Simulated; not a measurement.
# CHGaGeO: results and run times by method

CHGaGeO (SMILES O=[C]=[GeH][Ga]) has 5 atoms, and is taken here as neutral and with spin multiplicity 3, which need not be its ground state. A run at the PBE0/def2-TZVPD level (194 basis functions) took 14 s, on 2 threads of an Arm Neoverse V2. Every run below took under a minute.

Neighbour distances: Ga–Ge 2.71 Å, Ge–C 1.93 Å, C–O 1.16 Å, Ge–H 1.61 Å. Single point, run with an electronic-structure code. Settings: def2-TZVPD (194 functions); unrestricted. PBE0 took 14 s on 2 threads of an Arm Neoverse V2. Result: energy −4115.11903 hartree.

Another geometry was used too. Neighbour distances: Ga–Ge 2.65 Å, Ge–C 1.90 Å, C–O 1.16 Å, Ge–H 1.61 Å. Single point, run with an electronic-structure code. Settings: def2-SVP (97 functions); unrestricted; no search from other starts. r²SCAN-D4 took 3.3 s on 2 threads of an Arm Neoverse V2. Result: energy −4115.04648 hartree.

The PBE0/def2-TZVPD run was launched with `dft run input.yaml --threads 2 --pin off --max-ram 4350MiB --events-out events.jsonl --progress --plain --runs-dir runs`.

Times are wall-clock times, each measured once on a shared host, where other jobs can slow it. The times of the program are those of a development build of December 2026. Unless noted, its times include a search for a lower state from other starts. Results belong to these settings; their convergence is not shown here.
